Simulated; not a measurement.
# How long does r²SCAN take for LiMnH3?

The system is a crystal of composition LiMnH3. A run at the r²SCAN level (10 atoms, 8×8×12 k mesh) needed 52 s, on 4 threads of an Intel Xeon 6975P-C (Granite Rapids).

Cell: 10 atoms, space group P4/mbm, edges of 4.699, 4.699 and 3.405 Å, angles of 90°, 7.52 Å³ per atom. Single points with forces, stress and populations, computed with an electronic-structure code. Settings: spin-polarised.
- PBE (plane waves to 420 eV with PAW; 4×4×6 mesh): 1.4 s on 4 threads of an Intel Xeon 6975P-C (Granite Rapids); no gap, pressure 0.3 GPa, largest force 0.005 eV/Å, net moment 5.68 μB
- PBEsol (plane waves to 420 eV with PAW; 8×8×12 mesh; also bands on a path, DOS, Bader charges and fields on a grid): 5.7 min on 1 thread of an Arm Neoverse N1; no gap, pressure −3.0 GPa, largest force 0.034 eV/Å, net moment 5.55 μB
- r²SCAN (plane waves to 500 eV with PAW; 8×8×12 mesh; also bands on a path, DOS, Bader charges and fields on a grid): 52 s on 4 threads of an Intel Xeon 6975P-C (Granite Rapids); no gap, pressure 3.9 GPa, largest force 0.043 eV/Å, net moment 6.76 μB

No ratio to PBE is drawn for r²SCAN, since the runs differ in settings.

The r²SCAN run was launched with `dft run input.yaml --threads 4 --pin off --max-ram 8192MiB --backend cpu --events-out ev --progress --plain --runs-dir out`.

Each time is the wall time of a single run on a host shared with other jobs, which makes it rough. The program was a development build of December 2026, and later builds may differ in speed. With spin, its times can include a search for a lower state. Some runs may not have reached the lowest state. Results belong to these settings; their convergence is not shown here.
